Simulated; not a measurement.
The cost of calculations on C2H3BClFS

C2H3BClFS (SMILES FC=C(Cl)BS) has 9 atoms, and is taken here as neutral and with spin multiplicity 1. A run at the CCSD(T)/def2-TZVPP level (250 basis functions) took 3.1 min, on 4 threads of an Arm Neoverse V1.

Neighbour distances include: C–Cl 1.73 Å, B–S 1.78 Å, C–F 1.32 Å, C–C 1.34 Å. Single points, computed with an electronic-structure code. Each run used 4 threads of an Arm Neoverse V1.

Method     Basis                       Energy (hartree)  Correlation energy (hartree)  HOMO–LUMO gap (eV)  Dipole (D)  Wall time  Notes
PBE-D4     def2-TZVPP (250 functions)  −1060.63371       –                             3.72                2.15        2.6 s      also forces
r²SCAN-D4  def2-TZVPP (250 functions)  −1061.05914       –                             4.12                2.35        6.0 s      also forces
PBE0-D4    def2-TZVPP (250 functions)  −1060.71009       –                             5.73                –           3.6 s
ωB97M-V    def2-TZVPP (250 functions)  −1061.10590       –                             9.88                2.41        13 s       also forces
ωB97X-V    def2-TZVPP (250 functions)  −1061.02474       –                             10.12               –           8.5 s
B2PLYP     def2-TZVPP (250 functions)  −1060.81202       –                             –                   –           6.5 s      14 frozen orbitals
MP2        def2-QZVPP (458 functions)  −1059.88680       −1.10884                      –                   –           21 s       14 frozen orbitals
CCSD(T)    def2-TZVPP (250 functions)  −1059.86439       −1.11893                      –                   –           3.1 min    14 frozen orbitals

At the same numerical settings on the same kind of machine, r²SCAN-D4/def2-TZVPP took about 2.3 times as long as PBE-D4/def2-TZVPP, and ωB97M-V/def2-TZVPP about 4.8 times. No ratio to PBE-D4/def2-TZVPP is drawn for the other higher levels, since the runs differ in settings.

The CCSD(T)/def2-TZVPP run was launched with:
    dft run in.yaml --threads 4 --pin off --events-out ev --progress --plain --max-ram 10444MiB

Each time is the wall time of a single run on a host shared with other jobs, which makes it rough. The program was a development build of December 2026, and later builds may differ in speed. Unless noted, its times include a search for a lower state from other starts. The results hold for the settings shown, and need not be converged.
